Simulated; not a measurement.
# LiLuSe2: results and run times by method

The system is a crystal of composition LiLuSe2. A relaxation of cell and atoms at the r²SCAN level (16 atoms, 4×4×4 k mesh) needed 1.7 min, on 4 threads of an Arm Neoverse V1.

Starting cell: 16 atoms, space group Fd-3m, edges of 7.975 Å, angles of 60°, 22.41 Å³ per atom. Relaxations of cell and atoms, computed with an electronic-structure code. Settings: a 4×4×4 k mesh; no spin polarisation. Each one ran with 4 threads of an Arm Neoverse V1.

| Method | Basis | Relaxed volume (Å³/atom) | Gap (eV) | Wall time |
| --- | --- | --- | --- | --- |
| LDA | PAW, 420 eV | 20.55 | 1.23 | 79 s |
| PBEsol | PAW, 420 eV | 21.36 | 1.39 | 79 s |
| r²SCAN | PAW, 500 eV | 22.19 | 2.02 | 1.7 min |

No ratio to LDA is drawn for r²SCAN, since the runs differ in settings.

The r²SCAN run was launched with `dft run input.yaml --threads 4 --pin off --max-ram 10240MiB --backend cpu --events-out ev --progress --plain --runs-dir out`.

Each time is the wall time of a single run on a host shared with other jobs, which makes it rough. The program was a development build of December 2026, and later builds may differ in speed. Gaps are read on the k mesh, which can miss the band edges. Results belong to these settings; their convergence is not shown here.
